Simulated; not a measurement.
# Timings for Na2Zn30Se32: r²SCAN and HSE06

The system is a supercell of composition Na2Zn30Se32. A run at the HSE06 level (64 atoms, 1×1×1 shifted k mesh) took 1.8 min, on one NVIDIA H100 GPU and 4 threads of an AMD EPYC 7R13 (Zen 3).

Cell: 64 atoms, edges of 11.267 Å, angles of 90°, 22.35 Å³ per atom. Single points with forces, populations and analysis of states, run with an electronic-structure code. Settings: a 1×1×1 shifted k mesh; no spin polarisation; symmetry off. Each one ran with one NVIDIA H100 GPU and 4 threads of an AMD EPYC 7R13 (Zen 3).
- r²SCAN (plane waves to 500 eV with PAW): 13 s; no gap, largest force 0.069 eV/Å
- HSE06 (plane waves to 420 eV with PAW): 1.8 min; largest force 0.116 eV/Å

No cost ratio is given, since the runs differ in settings. At one k point in this cell, the results of HSE06 may be off.

The HSE06 run was launched with `dft run in.yaml --threads 4 --pin off --max-ram 42750MiB --runs-dir r --events-out ev --progress --plain --backend cuda --devices 0, --max-vram 37GiB`.

Times are wall-clock times, each measured once on a host shared with other jobs, which makes it rough. Other jobs may have used the GPU too. The program was a development build of December 2026, and later builds may differ in speed. The 1×1×1 mesh is coarse, and a denser one would cost more. Results belong to these settings; their convergence is not shown here.
